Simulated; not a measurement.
VBiO4: results and run times by method

VBiO4 has 6 atoms, and is taken here as neutral and with spin multiplicity 5, which need not be its ground state. A run at the CCSD(T)/def2-SVP level (113 basis functions) finished in 2.1 min, on 4 threads of an Arm Neoverse V1, building on an earlier run.

Neighbour distances: V–Bi 3.62 Å, Bi–O 2.13 Å, V–O 1.60 to 1.75 Å. Single points, run with an electronic-structure code. Settings: unrestricted; no search from other starts; core potential; started from an earlier run. Each run used 4 threads of an Arm Neoverse V1.

Method     Basis                      Energy (hartree)  Correlation energy (hartree)  Wall time  Notes
PBE-D4     def2-TZVP (219 functions)  −1459.23246       –                             15 s
r²SCAN-D4  def2-TZVP (219 functions)  −1459.64735       –                             38 s
HF         def2-TZVP (219 functions)  −1455.98869       –                             25 s
BHLYP-D4   def2-TZVP (219 functions)  −1459.32522       –                             37 s
PBE0-D4    def2-TZVP (219 functions)  −1459.14102       –                             25 s
MP2        def2-TZVP (219 functions)  −1457.65920       −1.67048                      21 s       13 frozen orbitals
CCSD(T)    def2-SVP (113 functions)   −1456.67025       −1.21046                      2.1 min    13 frozen orbitals

No ratio to PBE-D4/def2-TZVP is drawn for the higher levels, because of different settings or a start from an earlier run. ⟨S²⟩ of the unrestricted determinant reaches 6.78, against 6.00 for a pure spin state. The T1 diagnostic reaches 0.065, so coupled cluster is less dependable here than usual.

The CCSD(T)/def2-SVP run was launched with:
    dft run in.yaml --threads 4 --pin off --events-out ev --progress --plain --max-ram 4787MiB

Each time is the wall time of a single run on a host shared with other jobs, which makes it rough. The times of the program are those of a development build of December 2026. Results belong to these settings; their convergence is not shown here.
